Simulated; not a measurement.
# What LDA and r²SCAN cost for LaRh3B

The system is a crystal of composition LaRh3B. A relaxation of cell and atoms at the r²SCAN level (5 atoms, 8×8×8 k mesh) took 13 s, on 2 threads of an Intel Xeon 6975P-C (Granite Rapids). Every run below took under a minute.

Starting cell: 5 atoms, space group Pm-3m, edges of 4.279 Å, angles of 90°, 15.67 Å³ per atom. Relaxations of cell and atoms, run with an electronic-structure code. Settings: an 8×8×8 k mesh; no spin polarisation. Hardware for each run: 2 threads of an Intel Xeon 6975P-C (Granite Rapids).

| Method | Basis | Relaxed volume (Å³/atom) | Gap (eV) | Wall time |
| --- | --- | --- | --- | --- |
| LDA | PAW, 420 eV | 14.74 | none | 8.6 s |
| PBEsol | PAW, 420 eV | 15.07 | none | 9.1 s |
| r²SCAN | PAW, 500 eV | 15.44 | none | 13 s |

No ratio to LDA is drawn for r²SCAN, since the runs differ in settings.

The r²SCAN run was launched with `dft run input.yaml --threads 2 --pin off --max-ram 5120MiB --backend cpu --events-out ev --progress --plain --runs-dir out`.

Times are wall-clock times, each measured once on a shared host, where other jobs can slow it. The program was a development build of December 2026, and later builds may differ in speed. The results hold for the settings shown, and need not be converged.
